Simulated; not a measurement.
# Timings for C4H5ClS: r²SCAN, CCSD(T) and more

C4H5ClS (SMILES C=C(Cl)C=CS) has 11 atoms, and is taken here as neutral and with spin multiplicity 1. A run at the CCSD(T)/def2-SVP level (117 basis functions) needed 20 s, on 2 threads of an Intel Xeon Platinum 8259CL (Cascade Lake).

Neighbour distances include: C–Cl 1.76 Å, C–S 1.75 Å, C–C 1.35 to 1.46 Å, S–H 1.36 Å. Single points, computed with an electronic-structure code. Each one ran with 2 threads of an Intel Xeon Platinum 8259CL (Cascade Lake).
- MP2 (def2-TZVPP, 278 functions; 14 frozen orbitals): 19 s; energy −1012.45594 hartree, correlation energy −1.01023 hartree
- CCSD(T) (def2-SVP, 117 functions; 14 frozen orbitals): 20 s; energy −1011.86651 hartree, correlation energy −0.88950 hartree

No ratio is drawn from the two times, since the runs differ in settings.

Another geometry was used too. Neighbour distances include: C–Cl 1.75 Å, C–S 1.74 Å, C–C 1.33 to 1.44 Å, S–H 1.33 Å. Single point, computed with an electronic-structure code. Settings: def2-SVP (117 functions); no search from other starts. r²SCAN-D4 took 3.3 s on 2 threads of an Intel Xeon Platinum 8259CL (Cascade Lake). Result: energy −1013.24892 hartree, HOMO–LUMO gap 3.51 eV.

The CCSD(T)/def2-SVP run was launched with `dft run input.yaml --threads 2 --pin off --max-ram 5220MiB --events-out events.jsonl --progress --plain --runs-dir runs`.

Each time is the wall time of a single run on a shared host, where other jobs can slow it. The program was a development build of December 2026, and later builds may differ in speed. Unless noted, its times include a search for a lower state from other starts. The results hold for the settings shown, and need not be converged.
